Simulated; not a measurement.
PbSn3S4: results and run times by method

The system is a crystal of composition PbSn3S4. A run at the r²SCAN level (8 atoms, 10×10×4 k mesh) needed 6.7 min, on 1 thread of an AMD EPYC (Zen 3). Every run below took under ten minutes.

Cell: 8 atoms, space group P4/mmm, edges of 4.167, 4.167 and 11.784 Å, angles of 90°, 25.58 Å³ per atom. Single points, run with an electronic-structure code. Settings: a 10×10×4 k mesh; no spin polarisation. Each run used 1 thread of an AMD EPYC (Zen 3).

Method  Basis        Gap (eV)  Pressure (GPa)  Largest force (eV/Å)  Wall time  Notes
PBE     PAW, 420 eV  0.12      –               –                     57 s       started from an earlier run; also analysis of states
r²SCAN  PAW, 500 eV  none      −1.0            0.015                 6.7 min    also forces, stress, bands on a path, DOS, Bader charges, populations and fields on a grid

No ratio is drawn from the two times, since the runs differ in settings.

The r²SCAN run was launched with:
    dft run input.yaml --threads 1 --pin off --max-ram 2560MiB --backend cpu --events-out ev --progress --plain --runs-dir out

Each time is the wall time of a single run on a host shared with other jobs, which makes it rough. The program was a development build of December 2026, and later builds may differ in speed. Gaps are read on the k mesh, which can miss the band edges. Results belong to these settings; their convergence is not shown here.
